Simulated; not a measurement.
C6O6Ru2Te2 at 6 levels of theory: results, times and hardware

C6O6Ru2Te2 has 16 atoms, and is taken here as neutral and with spin multiplicity 1. A run at the RPA@PBE/def2-SVP level (282 basis functions) finished in 42 s, on 4 threads of an Arm Neoverse V1, building on an earlier run. Every run below took under a minute.

Neighbour distances include: Te–Te 2.74 Å, Ru–Te 2.75 Å, Ru–Ru 2.86 Å, Ru–C 1.88 to 1.90 Å. Single points, run with an electronic-structure code. Settings: no search from other starts. Each one ran with 4 threads of an Arm Neoverse V1.

Method     Basis                     Energy (hartree)  Correlation energy (hartree)  HOMO–LUMO gap (eV)  Dipole (D)  Wall time  Notes
PBE-D4     def2-SVP (282 functions)  −1405.08051       –                             1.91                –           11 s       core potential; started from an earlier run
r²SCAN-D4  def2-SVP (282 functions)  −1405.64732       –                             2.14                2.74        26 s       core potential; started from an earlier run; also forces
HF         STO-3G (168 functions)    −22557.45176      –                             8.71                –           15 s
PBE0-D4    def2-SVP (282 functions)  −1404.93314       –                             3.51                –           21 s       core potential; started from an earlier run
MP2        def2-SVP (282 functions)  −1401.37500       −3.16297                      –                   –           30 s       20 frozen orbitals; core potential; started from an earlier run
RPA@PBE    def2-SVP (282 functions)  −1402.29943       −4.32079                      –                   –           42 s       20 frozen orbitals; core potential; started from an earlier run

No ratio to PBE-D4/def2-SVP is drawn for the higher levels, because of different settings or a start from an earlier run.

The RPA@PBE/def2-SVP run was launched with:
    dft run in.yaml --threads 4 --pin off --events-out ev --progress --plain --max-ram 6963MiB

Each time is the wall time of a single run on a host shared with other jobs, which makes it rough. The program was a development build of December 2026, and later builds may differ in speed. The results hold for the settings shown, and need not be converged.
